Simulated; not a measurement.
# How long does HSE06 take for Au2Se?

Au2Se has 3 atoms, and is taken here as neutral and with spin multiplicity 3, which need not be its ground state. A run at the HSE06/def2-mTZVP level (108 basis functions) needed 2.7 s, on 4 threads of an Arm Neoverse V1. Every run below took under a minute.

Neighbour distances at the start: Au–Au 3.19 Å, Au–Se 2.34 Å. Geometry optimisation, computed with an electronic-structure code. Settings: def2-TZVP (128 functions); unrestricted; no search from other starts; core potential. r²SCAN-D4 took 23 s on 4 threads of an Arm Neoverse V1. Result: energy −2673.14461 hartree, dipole 0.56 D.

The geometry is the same as at the start above. Single point with forces, run with an electronic-structure code. Settings: def2-mTZVP (108 functions); unrestricted; no search from other starts; core potential. HSE06 took 2.7 s on 4 threads of an Arm Neoverse V1. Result: energy −2672.71802 hartree, dipole 0.15 D.

The HSE06/def2-mTZVP run was launched with `dft run in.yaml --threads 4 --pin off --events-out ev --progress --plain --max-ram 3916MiB`.

Each time is the wall time of a single run on a host shared with other jobs, which makes it rough. The times of the program are those of a development build of December 2026. The results hold for the settings shown, and need not be converged.
